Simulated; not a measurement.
# CH5NSn: results and run times by method

CH5NSn has 8 atoms, and is taken here as neutral and with spin multiplicity 1. A run at the CCSD(T)/def2-TZVPP level (182 basis functions) took 83 s, on 2 threads of an Arm Neoverse V2.

Neighbour distances: Sn–C 2.17 Å, C–N 1.30 Å, Sn–H 1.71 to 1.73 Å, N–H 1.02 Å. Single points, computed with an electronic-structure code. Settings: def2-TZVPP (182 functions); core potential. Each run used 2 threads of an Arm Neoverse V2.

| Method | Energy (hartree) | Correlation energy (hartree) | HOMO–LUMO gap (eV) | Wall time | Notes |
| --- | --- | --- | --- | --- | --- |
| PBE-D4 | −309.96493 | – | – | 2.2 s |  |
| r²SCAN-D4 | −310.11031 | – | – | 4.3 s |  |
| B3LYP-D4 | −310.17666 | – | – | 2.5 s |  |
| PBE0-D4 | −309.98040 | – | 4.65 | 2.7 s |  |
| ωB97M-V | −309.99146 | – | – | 9.5 s |  |
| CCSD(T) | −309.25089 | −0.74611 | – | 83 s | 6 frozen orbitals |

With matching settings and hardware, r²SCAN-D4 took about 2.0 times as long as PBE-D4, ωB97M-V about 4.4 times and CCSD(T) about 38 times.

The CCSD(T) run was launched with `dft run in.yaml --threads 2 --pin off --events-out ev --progress --plain --max-ram 4352MiB`.

Each time is the wall time of a single run on a host shared with other jobs, which makes it rough. The times of the program are those of a development build of December 2026. Unless noted, its times include a search for a lower state from other starts. Results belong to these settings; their convergence is not shown here.
